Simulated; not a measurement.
# HfH2SeOF2: results and run times by method

HfH2SeOF2 has 7 atoms, and is taken here with a charge of −1 and with spin multiplicity 2. A run at the LC-ωPBE/def2-mTZVPP level (154 basis functions) finished in 38 s, on 4 threads of an Arm Neoverse V1. Every run below took under a minute.

Neighbour distances include: Hf–Se 2.59 Å, Hf–F 1.90 Å, Hf–O 1.90 Å, Se–H 1.47 Å. Single points, run with an electronic-structure code. Settings: restricted open-shell; core potential. Each run used 4 threads of an Arm Neoverse V1.

| Method | Basis | Energy (hartree) | Wall time | Notes |
| --- | --- | --- | --- | --- |
| revPBE-D4 | def2-TZVP (193 functions) | −2725.85789 | 25 s |  |
| LC-ωPBE | def2-mTZVPP (154 functions) | −2725.58835 | 38 s | also forces |

No cost ratio is given, since the runs differ in settings.

The LC-ωPBE/def2-mTZVPP run was launched with `dft run in.yaml --threads 4 --pin off --events-out ev --progress --plain --max-ram 10444MiB`.

Each time is the wall time of a single run on a host shared with other jobs, which makes it rough. The times of the program are those of a development build of December 2026. Unless noted, its times include a search for a lower state from other starts. Results belong to these settings; their convergence is not shown here.
